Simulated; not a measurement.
# What PBE and CCSD(T) cost for CH3OSe

CH3OSe has 6 atoms, and is taken here with a charge of +1 and with spin multiplicity 1. A run at the CCSD(T)/def2-TZVPP level (152 basis functions) took 35 s, on 2 threads of an Arm Neoverse V2. Every run below took under a minute.

Neighbour distances: Se–O 1.73 Å, C–Se 1.73 Å, O–H 0.97 Å, C–H 1.09 Å. Single points, run with an electronic-structure code. Settings: def2-TZVPP (152 functions). Each one ran with 2 threads of an Arm Neoverse V2.
- PBE-D4: 1.4 s; energy −2515.91374 hartree
- r²SCAN-D4: 3.3 s; energy −2516.32461 hartree
- B3LYP-D4: 2.0 s; energy −2516.43677 hartree
- PBE0-D4: 2.1 s; energy −2515.98292 hartree, HOMO–LUMO gap 5.45 eV
- ωB97M-V: 7.0 s; energy −2516.21409 hartree
- CCSD(T) (11 frozen orbitals): 35 s; energy −2514.74992 hartree, correlation energy −0.71078 hartree

At the same numerical settings on the same kind of machine, r²SCAN-D4 took about 2.2 times as long as PBE-D4, ωB97M-V about 4.8 times and CCSD(T) about 24 times.

The CCSD(T) run was launched with `dft run in.yaml --threads 2 --pin off --events-out ev --progress --plain --max-ram 4352MiB`.

Times are wall-clock times, each measured once on a shared host, where other jobs can slow it. The program was a development build of December 2026, and later builds may differ in speed. Unless noted, its times include a search for a lower state from other starts. The results hold for the settings shown, and need not be converged.
